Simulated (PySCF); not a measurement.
# C6H8N at 2 levels of theory: results, times and hardware

C6H8N (SMILES [N-]=C=C1CCCC1) has 15 atoms, and is taken here with a charge of −1 and with spin multiplicity 1. An NMR calculation at the PBE0/pcSseg-1 level (159 basis functions) finished in 11 s in PySCF, on 1 thread of an AMD EPYC 9R14 (Zen 4). Every run below took under a minute.

Neighbour distances: C–N 1.19 Å, C–C 1.37 to 1.53 Å, C–H 1.11 to 1.12 Å. NMR calculation, run with PySCF 2.14.0 (with in-house routines). Settings: pcSseg-1 (159 functions); density fitting. PBE0 took 11 s on 1 thread of an AMD EPYC 9R14 (Zen 4). Result: mean C shielding 134.3 ppm, mean H shielding 29.34 ppm, HOMO–LUMO gap 4.12 eV.

The geometry is the same as above. Single point, computed with PySCF 2.14.0 (with in-house routines). Settings: ma-def2-SVP (166 functions); density fitting. ωB97X-D3(BJ) took 6.1 s on 1 thread of an AMD EPYC 9R14 (Zen 4). Result: energy −288.13124 hartree, HOMO–LUMO gap 6.34 eV.

Times are wall-clock times, each measured once on a shared host, where other jobs can slow it. Results belong to these settings; their convergence is not shown here.
